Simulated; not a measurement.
# Timings for C3H2Si: r²SCAN, CCSD(T) and more

C3H2Si (SMILES C=C=C=[Si]) has 6 atoms, and is taken here as neutral and with spin multiplicity 1. A run at the CCSD(T)/def2-TZVPP level (163 basis functions) finished in 48 s, on 2 threads of an Intel Xeon at 2.5 GHz (Skylake/Cascade Lake). Every run below took under a minute.

Neighbour distances: Si–C 1.70 Å, C–C 1.29 to 1.32 Å, C–H 1.09 Å. Single points, run with an electronic-structure code. Each one ran with 2 threads of an Intel Xeon at 2.5 GHz (Skylake/Cascade Lake).

| Method | Basis | Energy (hartree) | Correlation energy (hartree) | HOMO–LUMO gap (eV) | Dipole (D) | Wall time | Notes |
| --- | --- | --- | --- | --- | --- | --- | --- |
| PBE0 | def2-TZVPD (172 functions) | −404.65939 | – | 3.05 | 0.22 | 6.6 s | also forces |
| CCSD(T) | def2-TZVPP (163 functions) | −404.22004 | −0.61052 | – | – | 48 s | 8 frozen orbitals |

No cost ratio is given, since the runs differ in settings.

Another geometry was used too. Neighbour distances: Si–C 1.76 Å, C–C 1.26 to 1.32 Å, C–H 1.08 Å. Single point, computed with an electronic-structure code. Settings: def2-SVP (70 functions); no search from other starts. r²SCAN-D4 took 1.3 s on 2 threads of an Intel Xeon at 2.5 GHz (Skylake/Cascade Lake). Result: energy −404.60109 hartree.

The CCSD(T)/def2-TZVPP run was launched with `dft run input.yaml --threads 2 --pin off --max-ram 4350MiB --events-out events.jsonl --progress --plain --runs-dir runs`.

Each time is the wall time of a single run on a host shared with other jobs, which makes it rough. The times of the program are those of a development build of December 2026. Unless noted, its times include a search for a lower state from other starts. The results hold for the settings shown, and need not be converged.
